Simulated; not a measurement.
# Timings for Si2HF2: HF and r²SCAN

Si2HF2 has 5 atoms, and is taken here with a charge of +1 and with spin multiplicity 1. A run at the r²SCAN-D4/def2-SVP level (69 basis functions) finished in 1.7 s, on 1 thread of an Intel Xeon Platinum 8259CL (Cascade Lake). Every run below took under ten seconds.

Neighbour distances: Si–F 1.60 to 1.71 Å, Si–H 1.48 Å. No bond of normal length joins SiF2 and SiH, which come within 2.18 Å. Single points, run with an electronic-structure code. Each run used 1 thread of an Intel Xeon Platinum 8259CL (Cascade Lake).

| Method | Basis | Energy (hartree) | HOMO–LUMO gap (eV) | Wall time | Notes |
| --- | --- | --- | --- | --- | --- |
| r²SCAN-D4 | def2-SVP (69 functions) | −778.50651 | 2.96 | 1.7 s | no search from other starts |
| HF | STO-3G (29 functions) | −767.67600 | – | 0.22 s |  |

No ratio is drawn from the two times, since the runs differ in settings.

The r²SCAN-D4/def2-SVP run was launched with `dft run input.yaml --threads 1 --pin off --max-ram 2610MiB --events-out events.jsonl --progress --plain --runs-dir runs`.

Times are wall-clock times, each measured once on a host shared with other jobs, which makes it rough. The times of the program are those of a development build of December 2026. Unless noted, its times include a search for a lower state from other starts. Results belong to these settings; their convergence is not shown here.
